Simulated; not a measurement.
# The cost of calculations on Ni27C18H2

The system is a slab of composition Ni27C18H2. A run at the r²SCAN+rVV10 level (47 atoms, 4×4×1 k mesh) finished in 7.4 min, on 8 threads of an Intel Xeon 6975P-C (Granite Rapids). Every run below took under ten minutes.

Cell: 47 atoms, edges of 7.476, 7.476 and 23.189 Å, angles of 90°, 90° and 60°. Single points with forces and populations, run with an electronic-structure code. Settings: a 4×4×1 k mesh; spin-polarised. Each run used 8 threads of an Intel Xeon 6975P-C (Granite Rapids).
- PBE (plane waves to 420 eV with PAW): 1.9 min; no gap, largest force 0.170 eV/Å, net moment 18.29 μB
- r²SCAN+rVV10 (plane waves to 500 eV with PAW): 7.4 min; no gap, largest force 0.274 eV/Å, net moment 21.61 μB

No cost ratio is given, since the runs differ in settings.

The r²SCAN+rVV10 run was launched with `dft run input.yaml --threads 8 --pin off --max-ram 20480MiB --backend cpu --events-out ev --progress --plain --runs-dir out`.

Each time is the wall time of a single run on a host shared with other jobs, which makes it rough. The program was a development build of December 2026, and later builds may differ in speed. With spin, its times can include a search for a lower state. Some runs may not have reached the lowest state. Results belong to these settings; their convergence is not shown here.
